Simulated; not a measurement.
Timings for KNbCl6: PBEsol and r²SCAN

The system is a crystal of composition KNbCl6. A relaxation of cell and atoms at the r²SCAN+rVV10 level (8 atoms, 4×4×4 k mesh) took 40 s, on 4 threads of an Arm Neoverse V1. Every run below took under a minute.

Starting cell: 8 atoms, space group Fm-3m, edges of 7.750 Å, angles of 60°, 41.15 Å³ per atom. Relaxation of cell and atoms, run with an electronic-structure code. Settings: plane waves to 500 eV with PAW; a 4×4×4 k mesh; no spin polarisation. r²SCAN+rVV10 took 40 s on 4 threads of an Arm Neoverse V1. Result: relaxed volume 40.30 Å³/atom, gap 2.65 eV.

Starting cell: 8 atoms, edges of 7.751, 7.821 and 7.705 Å, angles of 59.4°, 60.7° and 60.5°, 41.46 Å³ per atom. Relaxation of cell and atoms, run with an electronic-structure code. Settings: plane waves to 420 eV with PAW; a 4×4×4 k mesh; no spin polarisation. PBEsol took 40 s on 4 threads of an Arm Neoverse V1. Result: relaxed volume 41.33 Å³/atom, gap 2.40 eV.

The r²SCAN+rVV10 run was launched with:
    dft run input.yaml --threads 4 --pin off --max-ram 4608MiB --backend cpu --events-out ev --progress --plain --runs-dir out

Times are wall-clock times, each measured once on a shared host, where other jobs can slow it. The program was a development build of December 2026, and later builds may differ in speed. Gaps are read on the k mesh, which can miss the band edges. The results hold for the settings shown, and need not be converged.
